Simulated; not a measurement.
# Timings for AlBSnH5O: HF and r²SCAN

AlBSnH5O has 9 atoms, and is taken here as neutral and with spin multiplicity 2. A run at the r²SCAN-D4/def2-SVP level (97 basis functions) finished in 3.9 s, on 2 threads of an Arm Neoverse V2. Every run below took under ten seconds.

Neighbour distances include: Al–Sn 2.73 Å, Sn–O 2.55 Å, B–O 1.19 Å, Al–H 1.55 to 1.80 Å. Single points, run with an electronic-structure code. Settings: unrestricted. Each run used 2 threads of an Arm Neoverse V2.

| Method | Basis | Energy (hartree) | Wall time | Notes |
| --- | --- | --- | --- | --- |
| r²SCAN-D4 | def2-SVP (97 functions) | −559.63410 | 3.9 s | no search from other starts; core potential |
| HF | STO-3G (51 functions) | −6303.33865 | 0.83 s |  |

No cost ratio is given, since the runs differ in settings.

The r²SCAN-D4/def2-SVP run was launched with `dft run input.yaml --threads 2 --pin off --max-ram 4350MiB --events-out events.jsonl --progress --plain --runs-dir runs`.

Times are wall-clock times, each measured once on a shared host, where other jobs can slow it. The program was a development build of December 2026, and later builds may differ in speed. Unless noted, its times include a search for a lower state from other starts. The results hold for the settings shown, and need not be converged.
